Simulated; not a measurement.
# Timings for C2H7ClOSi: LDA, CCSD(T) and more

C2H7ClOSi (SMILES OC(Cl)C[SiH3]) has 12 atoms, and is taken here as neutral and with spin multiplicity 1. A run at the CCSD(T)/def2-TZVPP level (275 basis functions) took 4.4 min, on 4 threads of an Arm Neoverse V1. Every run below took under five minutes.

Neighbour distances include: C–Cl 1.83 Å, Si–C 1.89 Å, C–O 1.38 Å, C–C 1.50 Å. Single points, run with an electronic-structure code. Each run used 4 threads of an Arm Neoverse V1.

| Method | Basis | Energy (hartree) | Correlation energy (hartree) | HOMO–LUMO gap (eV) | Dipole (D) | Wall time | Notes |
| --- | --- | --- | --- | --- | --- | --- | --- |
| LDA | def2-TZVPP (275 functions) | −901.48020 | – | 6.24 | – | 1.6 s |  |
| revPBE-D4 | def2-TZVPP (275 functions) | −905.26021 | – | 6.36 | – | 2.7 s |  |
| B97M-V | def2-TZVPP (275 functions) | −905.21072 | – | 7.07 | – | 13 s |  |
| r²SCAN-D4 | def2-TZVPP (275 functions) | −905.28510 | – | 7.01 | 1.82 | 6.5 s | also forces |
| HSE06-D4 | def2-TZVPP (275 functions) | −904.95922 | – | 8.00 | – | 6.0 s |  |
| PBE0-D4 | def2-TZVPP (275 functions) | −904.98258 | – | 8.79 | – | 4.1 s |  |
| ωB97X-V | def2-TZVPP (275 functions) | −905.26701 | – | 13.27 | – | 12 s |  |
| B2PLYP | def2-TZVPP (275 functions) | −905.04829 | – | – | – | 8.0 s | 13 frozen orbitals |
| MP2 | def2-QZVPP (521 functions) | −904.19510 | −0.97654 | – | – | 36 s | 13 frozen orbitals |
| RPA@PBE | def2-TZVPP (275 functions) | −904.63917 | −1.51250 | – | – | 7.0 s | 13 frozen orbitals |
| CCSD(T) | def2-TZVPP (275 functions) | −904.18873 | −0.99913 | – | – | 4.4 min | 13 frozen orbitals |

At the same numerical settings on the same kind of machine, B2PLYP/def2-TZVPP took about 4.9 times as long as LDA/def2-TZVPP, RPA@PBE/def2-TZVPP about 4.2 times and CCSD(T)/def2-TZVPP about 160 times. No ratio to LDA/def2-TZVPP is drawn for r²SCAN-D4/def2-TZVPP or MP2/def2-QZVPP, since the runs differ in settings.

The CCSD(T)/def2-TZVPP run was launched with `dft run in.yaml --threads 4 --pin off --events-out ev --progress --plain --max-ram 10444MiB`.

Each time is the wall time of a single run on a host shared with other jobs, which makes it rough. The times of the program are those of a development build of December 2026. Unless noted, its times include a search for a lower state from other starts. Results belong to these settings; their convergence is not shown here.
